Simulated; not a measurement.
# Timings for Cs3TlN2: PBE and r²SCAN

The system is a crystal of composition Cs3TlN2. A run at the r²SCAN level (6 atoms, 6×6×6 k mesh) took 49 s, on 1 thread of an Intel Xeon 6975P-C (Granite Rapids). Every run below took under a minute.

Starting cell: 6 atoms, space group C2/m, edges of 7.031, 7.031 and 5.631 Å, angles of 104.2°, 104.2° and 104.8°, 41.06 Å³ per atom. Relaxation of cell and atoms, computed with an electronic-structure code. Settings: plane waves to 420 eV with PAW; a 2×2×3 k mesh; no spin polarisation. PBE took 35 s on 1 thread of an Intel Xeon 6975P-C (Granite Rapids). Result: relaxed volume 44.84 Å³/atom, no gap.

Another cell: 6 atoms, space group C2/m, edges of 7.548, 7.548 and 6.819 Å, angles of 109.5°, 109.5° and 112.9°, 47.55 Å³ per atom. Single point with forces and stress, run with an electronic-structure code. Settings: plane waves to 500 eV with PAW; a 6×6×6 k mesh; no spin polarisation. r²SCAN took 49 s on 1 thread of an Intel Xeon 6975P-C (Granite Rapids). Result: no gap, pressure −0.7 GPa, largest force 0.799 eV/Å.

The forces show that the atoms are well away from equilibrium.

The r²SCAN run was launched with `dft run input.yaml --threads 1 --pin off --max-ram 2560MiB --backend cpu --events-out ev --progress --plain --runs-dir out`.

Each time is the wall time of a single run on a host shared with other jobs, which makes it rough. The program was a development build of December 2026, and later builds may differ in speed. The 2×2×3 mesh is coarse, and a denser one would cost more. The results hold for the settings shown, and need not be converged.
